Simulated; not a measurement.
# C2H4NSi at 6 levels of theory: results, times and hardware

C2H4NSi has 8 atoms, and is taken here with a charge of +1 and with spin multiplicity 1. A run at the CCSD(T)/def2-TZVPP level (191 basis functions) took 37 s, on 2 threads of an AMD EPYC 7R43 (Zen 3). Every run below took under a minute.

Neighbour distances: Si–C 1.72 Å, C–N 1.20 to 1.26 Å, Si–H 1.47 Å, C–H 1.09 Å. Single points, run with an electronic-structure code. Settings: def2-TZVPP (191 functions). Each run used 2 threads of an AMD EPYC 7R43 (Zen 3).
- PBE-D4: 1.6 s; energy −422.25074 hartree
- r²SCAN-D4: 3.2 s; energy −422.45263 hartree
- B3LYP-D4: 2.3 s; energy −422.59016 hartree
- PBE0-D4: 2.4 s; energy −422.27327 hartree, HOMO–LUMO gap 4.21 eV
- ωB97M-V: 6.5 s; energy −422.47208 hartree
- CCSD(T) (8 frozen orbitals): 37 s; energy −421.82338 hartree, correlation energy −0.66922 hartree

On like hardware and at like settings, r²SCAN-D4 took about 1.9 times as long as PBE-D4, ωB97M-V about 4.0 times and CCSD(T) about 22 times.

The CCSD(T) run was launched with `dft run in.yaml --threads 2 --pin off --events-out ev --progress --plain --max-ram 4352MiB`.

Times are wall-clock times, each measured once on a host shared with other jobs, which makes it rough. The times of the program are those of a development build of December 2026. Unless noted, its times include a search for a lower state from other starts. Results belong to these settings; their convergence is not shown here.
